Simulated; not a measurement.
# The cost of calculations on Hg6Te3Br6

Hg6Te3Br6 has 15 atoms, and is taken here as neutral and with spin multiplicity 1. A run at the RPA@PBE/def2-SVP level (462 basis functions) finished in 16 s, on one NVIDIA H100 GPU and 2 threads of an AMD EPYC 7R13 (Zen 3), building on an earlier run.

Neighbour distances: Hg–Te 2.66 to 2.69 Å, Hg–Br 2.47 to 2.52 Å. No bond of normal length joins Hg2TeBr2, Hg2TeBr2 and Hg2TeBr2, which come within 3.26 Å. Single points, computed with an electronic-structure code. Settings: def2-SVP (462 functions); no search from other starts; core potential; started from an earlier run. Hardware for each run: one NVIDIA H100 GPU and 2 threads of an AMD EPYC 7R13 (Zen 3).
- PBE-D4 (density fitting; also forces): 11 s; energy −17166.42884 hartree, HOMO–LUMO gap 2.25 eV, dipole 5.85 D
- r²SCAN-D4 (density fitting): 6.5 s; energy −17169.21073 hartree, HOMO–LUMO gap 2.58 eV
- PBE0-D4 (density fitting): 6.5 s; energy −17166.78066 hartree, HOMO–LUMO gap 3.97 eV
- MP2 (66 frozen orbitals): 13 s; energy −17153.15355 hartree, correlation energy −4.00265 hartree
- RPA@PBE (66 frozen orbitals): 16 s; energy −17154.25119 hartree, correlation energy −5.37032 hartree

No ratio to PBE-D4 is drawn for the higher levels, since the runs differ in settings.

The RPA@PBE run was launched with `dft run in.yaml --threads 2 --pin off --events-out ev --progress --plain --max-ram 32768MiB --backend cuda --devices 0, --max-vram 18GiB`.

Times are wall-clock times, each measured once on a host shared with other jobs, which makes it rough. Other jobs may have used the GPU too. The times of the program are those of a development build of December 2026. The results hold for the settings shown, and need not be converged.
